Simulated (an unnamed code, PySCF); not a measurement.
How long does PBE0 take for C3H7GeNO2?

C3H7GeNO2 (SMILES N#CCOC[O][GeH3]) has 14 atoms, and is taken here as neutral and with spin multiplicity 1. An NMR calculation at the PBE0/pcSseg-1 level (178 basis functions) finished in 19 s in PySCF, on 1 thread of an Arm Neoverse V2.

Neighbour distances include: Ge–O 1.78 Å, C–O 1.38 to 1.42 Å, C–N 1.14 Å, C–C 1.45 Å. Single points, computed with the unnamed code. Each run used 2 threads of an Intel Xeon at 2.7 GHz.

Method     Basis                     Energy (hartree)  Notes
r²SCAN-D4  def2-SVP (151 functions)  −2400.00676       no search from other starts
HF         STO-3G (55 functions)     −2369.46953

Neighbour distances include: Ge–O 1.78 Å, C–O 1.38 to 1.42 Å, C–N 1.14 Å, C–C 1.45 Å. NMR calculation, run with PySCF 2.14.0 (with in-house routines). Settings: pcSseg-1 (178 functions); density fitting. PBE0 took 19 s on 1 thread of an Arm Neoverse V2. Result: mean C shielding 93.3 ppm, mean H shielding 26.88 ppm, HOMO–LUMO gap 8.27 eV.

The r²SCAN-D4/def2-SVP run was launched with:
    dft run input.yaml --threads 2 --pin off --max-ram 5220MiB --events-out events.jsonl --progress --plain --runs-dir runs

Each time is the wall time of a single run on a host shared with other jobs, which makes it rough. The results hold for the settings shown, and need not be converged.
